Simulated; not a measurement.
# What PBEsol and HSE06 cost for ScAl3N4

The system is a periodic cell of composition ScAl3N4. A run at the HSE06 level (96 atoms, 1×1×1 k mesh) finished in 49 s, on one NVIDIA H100 GPU and 2 threads of an AMD EPYC 7R13 (Zen 3). Every run below took under a minute.

Cell: 96 atoms, space group P1, edges of 9.703, 11.146 and 9.998 Å, angles of 90°, 11.26 Å³ per atom. Single point with forces, populations and analysis of states, computed with an electronic-structure code. Settings: plane waves to 420 eV with PAW; a 1×1×1 k mesh; no spin polarisation. HSE06 took 49 s on one NVIDIA H100 GPU and 2 threads of an AMD EPYC 7R13 (Zen 3). Result: gap 5.10 eV, largest force 0.192 eV/Å.

Starting cell: 96 atoms, space group P1, edges of 9.775, 11.287 and 9.702 Å, angles of 90°, 11.15 Å³ per atom. Relaxation of the atoms and part of the cell, computed with an electronic-structure code. Further output: populations and fields on a grid. Settings: plane waves to 420 eV with PAW; a 1×1×1 shifted k mesh; no spin polarisation; symmetry off. PBEsol took 24 s on one NVIDIA H100 GPU and 2 threads of an AMD EPYC 7R13 (Zen 3). Result: relaxed volume 11.26 Å³/atom, gap 3.73 eV.

The HSE06 run was launched with `dft run in.yaml --threads 2 --pin off --max-ram 20900MiB --runs-dir r --events-out ev --progress --plain --backend cuda --devices 0, --max-vram 18GiB`.

Times are wall-clock times, each measured once on a host shared with other jobs, which makes it rough. Other jobs may have used the GPU too. The times of the program are those of a development build of December 2026. Gaps are read on the k mesh, which can miss the band edges. The results hold for the settings shown, and need not be converged.
